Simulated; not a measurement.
# The cost of calculations on C2H7LiN2

C2H7LiN2 has 12 atoms, and is taken here as neutral and with spin multiplicity 1. A run at the r²SCAN-D4/def2-SVP level (100 basis functions) needed 4.8 s, on 2 threads of an AMD EPYC (Zen 3). Every run below took under ten seconds.

Neighbour distances include: N–N 1.36 Å, C–N 1.26 Å, C–C 1.49 Å, Li–N 2.11 to 2.17 Å. Single points, computed with an electronic-structure code. Each run used 2 threads of an AMD EPYC (Zen 3).

| Method | Basis | Energy (hartree) | Wall time | Notes |
| --- | --- | --- | --- | --- |
| r²SCAN-D4 | def2-SVP (100 functions) | −197.09749 | 4.8 s | no search from other starts |
| HF | STO-3G (32 functions) | −193.62917 | 0.69 s |  |

No cost ratio is given, since the runs differ in settings.

The r²SCAN-D4/def2-SVP run was launched with `dft run input.yaml --threads 2 --pin off --max-ram 4350MiB --events-out events.jsonl --progress --plain --runs-dir runs`.

Times are wall-clock times, each measured once on a host shared with other jobs, which makes it rough. The times of the program are those of a development build of December 2026. Unless noted, its times include a search for a lower state from other starts. The results hold for the settings shown, and need not be converged.
